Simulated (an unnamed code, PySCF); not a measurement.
The cost of calculations on C3H9FSi2

C3H9FSi2 (SMILES C=CC[SiH](F)[SiH3]) has 15 atoms, and is taken here as neutral and with spin multiplicity 1. A run at the CCSD(T)/def2-SVP level (137 basis functions) finished in 19 s in the unnamed code, on 4 threads of an Arm Neoverse V1.

Neighbour distances include: Si–Si 2.35 Å, Si–F 1.64 Å, Si–C 1.89 Å, C–C 1.34 to 1.50 Å. Single points, computed with the unnamed code. Each one ran with 4 threads of an Arm Neoverse V1.

Method   Basis                       Energy (hartree)  Correlation energy (hartree)  Wall time  Notes
MP2      def2-TZVPP (334 functions)  −797.29855        −0.99718                      8.4 s      14 frozen orbitals
CCSD(T)  def2-SVP (137 functions)    −796.72521        −0.89148                      19 s       14 frozen orbitals

No ratio is drawn from the two times, since the runs differ in settings.

Another geometry was used too. Neighbour distances include: Si–Si 2.31 Å, Si–F 1.63 Å, Si–C 1.91 Å, C–C 1.32 to 1.49 Å. TDDFT calculation with polarisability, computed with PySCF 2.14.0 (with in-house routines). Settings: def2-SVPD (203 functions); density fitting; PBE0 (6 singlets and 2 triplets). Result: lowest singlet excitation 5.64 eV, HOMO–LUMO gap 6.66 eV.

Neighbour distances include: Si–Si 2.31 Å, Si–F 1.63 Å, Si–C 1.91 Å, C–C 1.32 to 1.49 Å. Single point, computed with the unnamed code. Settings: def2-SVP (137 functions); no search from other starts. r²SCAN-D4 took 1.9 s on 4 threads of an Arm Neoverse V1. Result: energy −798.06847 hartree.

The CCSD(T)/def2-SVP run was launched with:
    dft run input.yaml --threads 4 --pin off --max-ram 7830MiB --events-out events.jsonl --progress --plain --runs-dir runs

Times are wall-clock times, each measured once on a shared host, where other jobs can slow it. The unnamed code was a development build of December 2026, and later builds may differ in speed. Unless noted, its times include a search for a lower state from other starts. Results belong to these settings; their convergence is not shown here.
